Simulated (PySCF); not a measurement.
# The cost of calculations on C6H12O3S

C6H12O3S (SMILES CC(=O)OCS(=O)C(C)C) has 22 atoms, and is taken here as neutral and with spin multiplicity 1. An NMR calculation at the PBE0/6-31G* level (168 basis functions) needed 31 s in PySCF, on 1 thread of an Arm Neoverse V2. Every run below took under a minute.

Neighbour distances include: S–O 1.46 Å, C–S 1.87 to 1.89 Å, C–O 1.20 to 1.41 Å, C–C 1.50 to 1.52 Å. NMR calculations, computed with PySCF 2.14.0 (with in-house routines). Settings: 6-31G* (168 functions); density fitting. Hardware for each run: 1 thread of an Arm Neoverse V2.

| Method | Mean C shielding (ppm) | Mean H shielding (ppm) | HOMO–LUMO gap (eV) | Wall time |
| --- | --- | --- | --- | --- |
| OPBE | 137.6 | 30.21 | 4.03 | 45 s |
| PBE0 | 136.4 | 30.22 | 6.39 | 31 s |

On like hardware and at like settings, PBE0 took about 0.69 times as long as OPBE. A ratio under one can come from fewer iterations or a quieter host.

Each time is the wall time of a single run on a shared host, where other jobs can slow it. Results belong to these settings; their convergence is not shown here.
